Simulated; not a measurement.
# BeH2Se at 10 levels of theory: results, times and hardware

BeH2Se has 4 atoms, and is taken here as neutral and with spin multiplicity 3, which need not be its ground state. A run at the CCSD(T)/def2-QZVPP level (185 basis functions) needed 11 min, on 1 thread of an AMD EPYC 9R45 (Zen 5).

Neighbour distances: Be–Se 2.04 Å, Se–H 1.47 Å, Be–H 1.33 Å. Single points, run with an electronic-structure code. Settings: def2-QZVPP (185 functions). Each run used 1 thread of an AMD EPYC 9R45 (Zen 5).

| Method | Energy (hartree) | Correlation energy (hartree) | Wall time | Notes |
| --- | --- | --- | --- | --- |
| BLYP | −2417.43637 | – | 25 s | unrestricted |
| PBE | −2417.00903 | – | 22 s | unrestricted |
| B97M-V | −2416.98893 | – | 52 s | unrestricted |
| r²SCAN | −2417.38123 | – | 30 s | unrestricted |
| HF | −2415.56106 | – | 15 s | unrestricted |
| B3LYP | −2417.45222 | – | 10 s | unrestricted |
| PBE0 | −2417.08973 | – | 6.0 s | unrestricted |
| ωB97M-V | −2417.24416 | – | 25 s | unrestricted |
| B2PLYP | −2416.96469 | – | 13 s | 15 frozen orbitals; unrestricted |
| CCSD(T) | −2415.79974 | −0.24563 | 11 min | 15 frozen orbitals; restricted open-shell |

No ratio to PBE is drawn for the higher levels, because of different settings or searches for a lower state.

The CCSD(T) run was launched with `dft run in.yaml --threads 1 --pin off --events-out ev --progress --plain --max-ram 2393MiB`.

Each time is the wall time of a single run on a host shared with other jobs, which makes it rough. The times of the program are those of a development build of December 2026. Unless noted, its times include a search for a lower state from other starts. Results belong to these settings; their convergence is not shown here.
